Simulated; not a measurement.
# InSi2H4F: results and run times by method

InSi2H4F (SMILES F[SiH2][SiH2][In]) has 8 atoms, and is taken here as neutral and with spin multiplicity 3, which need not be its ground state. A run at the PBE0/def2-TZVPD level (218 basis functions) finished in 2.6 min, on 1 thread of an Intel Xeon at 2.5 GHz (Skylake/Cascade Lake).

Neighbour distances: In–Si 2.82 Å, Si–Si 2.34 Å, Si–F 1.64 Å, Si–H 1.50 Å. Single point, run with an electronic-structure code. Settings: def2-TZVPD (218 functions); unrestricted; core potential. PBE0 took 2.6 min on 1 thread of an Intel Xeon at 2.5 GHz (Skylake/Cascade Lake). Result: energy −871.09124 hartree.

Another geometry was used too. Neighbour distances: In–Si 2.86 Å, Si–Si 2.33 Å, Si–F 1.75 Å, Si–H 1.47 to 1.50 Å. Single point, computed with an electronic-structure code. Settings: def2-SVP (96 functions); unrestricted; no search from other starts; core potential. r²SCAN-D4 took 11 s on 1 thread of an Intel Xeon at 2.5 GHz (Skylake/Cascade Lake). Result: energy −871.05025 hartree.

The PBE0/def2-TZVPD run was launched with `dft run input.yaml --threads 1 --pin off --max-ram 2610MiB --events-out events.jsonl --progress --plain --runs-dir runs`.

Times are wall-clock times, each measured once on a shared host, where other jobs can slow it. The program was a development build of December 2026, and later builds may differ in speed. Unless noted, its times include a search for a lower state from other starts. Results belong to these settings; their convergence is not shown here.
